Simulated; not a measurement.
# How long does r²SCAN take for ZnSnP2?

The system is a periodic cell of composition ZnSnP2. A run at the r²SCAN level (64 atoms, 1×1×1 shifted k mesh) needed 1.7 min, on 7 threads of an Arm Neoverse V2. Every run below took under five minutes.

Cell: 64 atoms, space group P1, edges of 11.570, 11.570 and 11.608 Å, angles of 90°, 24.28 Å³ per atom. Single points with forces, populations and analysis of states, computed with an electronic-structure code. Settings: a 1×1×1 shifted k mesh; no spin polarisation; symmetry off. Each one ran with 7 threads of an Arm Neoverse V2.
- PBE (plane waves to 420 eV with PAW): 61 s; gap 1.00 eV, largest force 3.165 eV/Å
- r²SCAN (plane waves to 500 eV with PAW): 1.7 min; gap 1.26 eV, largest force 3.230 eV/Å

No ratio is drawn from the two times, since the runs differ in settings. The forces show that the atoms are well away from equilibrium.

Each time is the wall time of a single run on a host shared with other jobs, which makes it rough. The program was a development build of December 2026, and later builds may differ in speed. Gaps are read on the k mesh, which can miss the band edges. Results belong to these settings; their convergence is not shown here.
